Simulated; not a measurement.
# How long does r²SCAN take for BSi3H6Cl?

BSi3H6Cl has 11 atoms, and is taken here as neutral and with spin multiplicity 1. A run at the r²SCAN-D4/def2-SVP level (116 basis functions) finished in 3.0 s, on 2 threads of an Intel Xeon Platinum 8259CL (Cascade Lake). Every run below took under ten seconds.

Neighbour distances include: Si–Cl 2.09 Å, Si–Si 2.35 Å, B–Si 2.03 Å, Si–H 1.48 Å. Single points, run with an electronic-structure code. Hardware for each run: 2 threads of an Intel Xeon Platinum 8259CL (Cascade Lake).
- r²SCAN-D4 (def2-SVP, 116 functions; no search from other starts): 3.0 s; energy −1356.56120 hartree, HOMO–LUMO gap 2.48 eV
- HF (STO-3G, 47 functions): 0.36 s; energy −1339.25099 hartree

No cost ratio is given, since the runs differ in settings.

The r²SCAN-D4/def2-SVP run was launched with `dft run input.yaml --threads 2 --pin off --max-ram 4350MiB --events-out events.jsonl --progress --plain --runs-dir runs`.

Times are wall-clock times, each measured once on a host shared with other jobs, which makes it rough. The times of the program are those of a development build of December 2026. Unless noted, its times include a search for a lower state from other starts. Results belong to these settings; their convergence is not shown here.
